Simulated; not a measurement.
The cost of calculations on C4H8BF

C4H8BF (SMILES C=CCB(C)F) has 14 atoms, and is taken here as neutral and with spin multiplicity 1. A run at the CCSD(T)/def2-TZVPP level (298 basis functions) finished in 7.2 min, on 4 threads of an Intel Xeon Platinum 8488C (Sapphire Rapids). Every run below took under ten minutes.

Neighbour distances: B–F 1.34 Å, C–C 1.33 to 1.50 Å, B–C 1.56 to 1.58 Å, C–H 1.08 to 1.10 Å. Single points, computed with an electronic-structure code. Hardware for each run: 4 threads of an Intel Xeon Platinum 8488C (Sapphire Rapids).

Method        Basis                       Energy (hartree)  Correlation energy (hartree)  HOMO–LUMO gap (eV)  Dipole (D)  Wall time  Notes
BLYP-D4       def2-TZVPP (298 functions)  −282.00917        –                             4.69                –           1.8 s
revPBE-D4     def2-TZVPP (298 functions)  −282.03339        –                             4.73                –           1.7 s
B97M-V        def2-TZVPP (298 functions)  −282.07957        –                             5.26                –           6.0 s
r²SCAN-D4     def2-TZVPP (298 functions)  −281.94020        –                             5.19                1.14        3.4 s      also forces
CAM-B3LYP-D4  def2-TZVPP (298 functions)  −281.97322        –                             9.31                –           3.0 s
HSE06-D4      def2-TZVPP (298 functions)  −281.75859        –                             6.05                –           2.8 s
PBE0-D4       def2-TZVPP (298 functions)  −281.77487        –                             6.84                –           2.5 s
B2PLYP        def2-TZVPP (298 functions)  −281.86818        –                             –                   –           4.9 s      6 frozen orbitals
MP2           def2-QZVPP (582 functions)  −281.52329        −1.08951                      –                   –           25 s       6 frozen orbitals
RPA@PBE       def2-TZVPP (298 functions)  −282.02816        −1.66589                      –                   –           5.0 s      6 frozen orbitals
CCSD(T)       def2-TZVPP (298 functions)  −281.52736        −1.10619                      –                   –           7.2 min    6 frozen orbitals

At the same numerical settings on the same kind of machine, B2PLYP/def2-TZVPP took about 2.7 times as long as BLYP-D4/def2-TZVPP, RPA@PBE/def2-TZVPP about 2.8 times and CCSD(T)/def2-TZVPP about 240 times. No ratio to BLYP-D4/def2-TZVPP is drawn for r²SCAN-D4/def2-TZVPP or MP2/def2-QZVPP, since the runs differ in settings.

The CCSD(T)/def2-TZVPP run was launched with:
    dft run in.yaml --threads 4 --pin off --events-out ev --progress --plain --max-ram 10444MiB

Times are wall-clock times, each measured once on a host shared with other jobs, which makes it rough. The program was a development build of December 2026, and later builds may differ in speed. Unless noted, its times include a search for a lower state from other starts. Results belong to these settings; their convergence is not shown here.
